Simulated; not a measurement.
# What r²SCAN and CCSD(T) cost for C4H9BSi

C4H9BSi (SMILES BC#C[SiH2]CC) has 15 atoms, and is taken here as neutral and with spin multiplicity 1. A run at the CCSD(T)/def2-SVP level (133 basis functions) took 16 s, on 4 threads of an Arm Neoverse V1. Every run below took under a minute.

Neighbour distances include: Si–C 1.85 to 1.89 Å, C–C 1.23 to 1.53 Å, B–C 1.50 Å, Si–H 1.49 Å. Single points, computed with an electronic-structure code. Each one ran with 4 threads of an Arm Neoverse V1.

| Method | Basis | Energy (hartree) | Correlation energy (hartree) | Wall time | Notes |
| --- | --- | --- | --- | --- | --- |
| MP2 | def2-TZVPP (323 functions) | −471.23015 | −0.87057 | 7.2 s | 10 frozen orbitals |
| CCSD(T) | def2-SVP (133 functions) | −470.86903 | −0.81213 | 16 s | 10 frozen orbitals |

No ratio is drawn from the two times, since the runs differ in settings.

Another geometry was used too. Neighbour distances include: Si–C 1.85 to 1.91 Å, C–C 1.22 to 1.52 Å, B–C 1.50 Å, Si–H 1.47 Å. Single point, computed with an electronic-structure code. Settings: def2-SVP (133 functions); no search from other starts. r²SCAN-D4 took 1.7 s on 4 threads of an Arm Neoverse V1. Result: energy −471.74517 hartree.

The CCSD(T)/def2-SVP run was launched with `dft run input.yaml --threads 4 --pin off --max-ram 7830MiB --events-out events.jsonl --progress --plain --runs-dir runs`.

Times are wall-clock times, each measured once on a host shared with other jobs, which makes it rough. The program was a development build of December 2026, and later builds may differ in speed. Unless noted, its times include a search for a lower state from other starts. The results hold for the settings shown, and need not be converged.
